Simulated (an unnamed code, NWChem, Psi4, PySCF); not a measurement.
# How long does CCSD(T) take for TlF?

TlF (SMILES [F][Tl]) has 2 atoms, and is taken here as neutral and with spin multiplicity 1.

Neighbour distances: Tl–F 2.08 Å. Single points, computed with the unnamed code. Settings: def2-TZVPPD; core potential.

| Method | Energy (hartree) | Correlation energy (hartree) | HOMO–LUMO gap (eV) | Wall time | Hardware | Notes |
| --- | --- | --- | --- | --- | --- | --- |
| PBE | −272.40703 | – | 4.46 | 1.9 s | 1 thread, AMD EPYC 9R45 (Zen 5) |  |
| revPBE | −272.51618 | – | 4.46 | 1.8 s | 1 thread, AMD EPYC 9R45 (Zen 5) |  |
| r²SCAN | −272.49920 | – | 5.06 | 2.9 s | 1 thread, AMD EPYC 9R45 (Zen 5) |  |
| HF | −271.04455 | – | 11.07 | 1.8 s | 1 thread, AMD EPYC 9R45 (Zen 5) |  |
| B3LYP | −272.52777 | – | 5.93 | 2.1 s | 1 thread, AMD EPYC 9R45 (Zen 5) |  |
| PBE0 | −272.36183 | – | 6.38 | 2.0 s | 1 thread, AMD EPYC 9R45 (Zen 5) |  |
| ωB97M-V | −272.35547 | – | 9.95 | 10 s | 1 thread, AMD EPYC 9R45 (Zen 5) |  |
| B2PLYP | −272.18744 | – | – | 2.6 s | 1 thread, AMD EPYC 9R45 (Zen 5) | 5 frozen orbitals |
| MP2 | −271.67136 | −0.62681 | – | 1.3 s | 1 thread, AMD EPYC 9R45 (Zen 5) | 5 frozen orbitals |
| RPA@PBE | −271.85073 | −0.84362 | – | 3.3 s | 1 thread, AMD EPYC 9R45 (Zen 5) | 5 frozen orbitals |
| CCSD(T) | −271.65836 | – | – | 3.3 s | 4 threads, Arm Neoverse V1 |  |

With matching settings and hardware, ωB97M-V took about 5.5 times as long as PBE, B2PLYP about 1.4 times and MP2 about 0.69 times. A ratio under one can come from fewer iterations or a quieter host. No ratio to PBE is drawn for RPA@PBE or CCSD(T), because of different hardware or searches for a lower state.

The geometry is the same as above. Single points, computed with Psi4 1.11. Settings: def2-TZVPPD (96 functions); core potential.

| Method | Energy (hartree) | Correlation energy (hartree) | HOMO–LUMO gap (eV) | Dipole (D) | Notes |
| --- | --- | --- | --- | --- | --- |
| PBE | −272.40703 | – | 4.46 | 3.87 | also forces |
| r²SCAN | −272.49954 | – | 5.06 | 3.91 | also forces |
| HF | −271.04455 | – | 11.07 | 4.31 |  |
| B3LYP | −272.52777 | – | 5.93 | 4.11 | also forces |
| B2PLYP | −272.18745 | – | – | – | 5 frozen orbitals; density fitting for correlation |
| MP2 | −271.67136 | −0.62681 | – | – | 5 frozen orbitals |
| MP3 | −271.62990 | −0.58534 | – | – | 5 frozen orbitals |
| CCSD | −271.64169 | −0.59714 | – | – | 5 frozen orbitals |

No ratio to PBE is drawn for the higher levels, since the runs differ in hardware or settings. MP2 gives 105 % of the correlation energy of CCSD.

The geometry is the same as above. Single points, run with NWChem 7.3.0. Settings: core potential.

| Method | Basis | Energy (hartree) | Correlation energy (hartree) | HOMO–LUMO gap (eV) | Dipole (D) | Notes |
| --- | --- | --- | --- | --- | --- | --- |
| BP86 | def2-TZVP (81 functions) | −272.61043 | – | 4.47 | 3.71 | also forces |
| TPSS | def2-TZVP (81 functions) | −272.41990 | – | 4.58 | 3.75 | also forces |
| HF | def2-TZVPPD (96 functions) | −271.04455 | – | 11.07 | 4.31 | also forces |
| CAM-B3LYP | def2-TZVP (81 functions) | −272.40139 | – | 8.42 | 4.05 | also forces |
| B2PLYP | def2-TZVPPD (96 functions) | −272.18744 | – | – | – | 5 frozen orbitals |
| MP2 | def2-TZVPPD (96 functions) | −271.67136 | −0.62681 | – | – | 5 frozen orbitals; also forces |
| CCSD(T) | def2-TZVPPD (96 functions) | −271.65836 | −0.61381 | – | – | 5 frozen orbitals |

MP2/def2-TZVPPD gives 102 % of the correlation energy of CCSD(T)/def2-TZVPPD.

The geometry is the same as above. Single points, computed with PySCF 2.14.0. Settings: def2-TZVPPD (96 functions); core potential. Each one ran with 1 thread of an Intel Xeon at 2.5 GHz (Skylake/Cascade Lake).

| Method | Energy (hartree) | Correlation energy (hartree) | HOMO–LUMO gap (eV) | Dipole (D) | Notes |
| --- | --- | --- | --- | --- | --- |
| PBE | −272.40703 | – | 4.46 | 3.87 |  |
| r²SCAN | −272.49922 | – | 5.06 | 3.91 |  |
| B3LYP | −272.52777 | – | 5.93 | 4.11 |  |
| B2PLYP | −272.18744 | – | – | – | 5 frozen orbitals |
| CCSD(T) | −271.65836 | −0.61381 | – | – | 5 frozen orbitals |

No ratio to PBE is drawn for the higher levels, because of possibly different loads on the hosts. A busy host probably lengthened the runs of PBE, B3LYP and CCSD(T).

The CCSD(T)/def2-TZVPPD (NWChem) run was launched with `nwchem work.nw > work.out`.

Times are wall-clock times, each measured once on a shared host, where other jobs can slow it. The times of the unnamed code are those of a development build of December 2026. Unless noted, its times include a search for a lower state from other starts. The results hold for the settings shown, and need not be converged.
